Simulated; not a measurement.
# The cost of calculations on C4H6O2

C4H6O2 (SMILES CC1OC=C1O) has 12 atoms, and is taken here as neutral and with spin multiplicity 1. A run at the CCSD(T)/def2-SVP level (114 basis functions) took 30 s, on 2 threads of an Intel Xeon at 2.5 GHz (Skylake/Cascade Lake). Every run below took under a minute.

Neighbour distances: C–O 1.35 to 1.47 Å, C–C 1.35 to 1.51 Å, O–H 0.97 Å, C–H 1.09 to 1.10 Å. Single points, computed with an electronic-structure code. Each run used 2 threads of an Intel Xeon at 2.5 GHz (Skylake/Cascade Lake).

| Method | Basis | Energy (hartree) | Correlation energy (hartree) | Wall time | Notes |
| --- | --- | --- | --- | --- | --- |
| MP2 | def2-TZVPP (270 functions) | −305.85263 | −1.12701 | 23 s | 6 frozen orbitals |
| CCSD(T) | def2-SVP (114 functions) | −305.35036 | −0.98178 | 30 s | 6 frozen orbitals |

No ratio is drawn from the two times, since the runs differ in settings.

Another geometry was used too. Neighbour distances: C–O 1.35 to 1.45 Å, C–C 1.33 to 1.51 Å, O–H 0.96 Å, C–H 1.07 to 1.09 Å. Single point, computed with an electronic-structure code. Settings: def2-SVP (114 functions); no search from other starts. r²SCAN-D4 took 3.3 s on 2 threads of an Intel Xeon at 2.5 GHz (Skylake/Cascade Lake). Result: energy −306.00549 hartree, HOMO–LUMO gap 5.03 eV.

The CCSD(T)/def2-SVP run was launched with `dft run input.yaml --threads 2 --pin off --max-ram 5220MiB --events-out events.jsonl --progress --plain --runs-dir runs`.

Each time is the wall time of a single run on a shared host, where other jobs can slow it. The program was a development build of December 2026, and later builds may differ in speed. Unless noted, its times include a search for a lower state from other starts. Results belong to these settings; their convergence is not shown here.
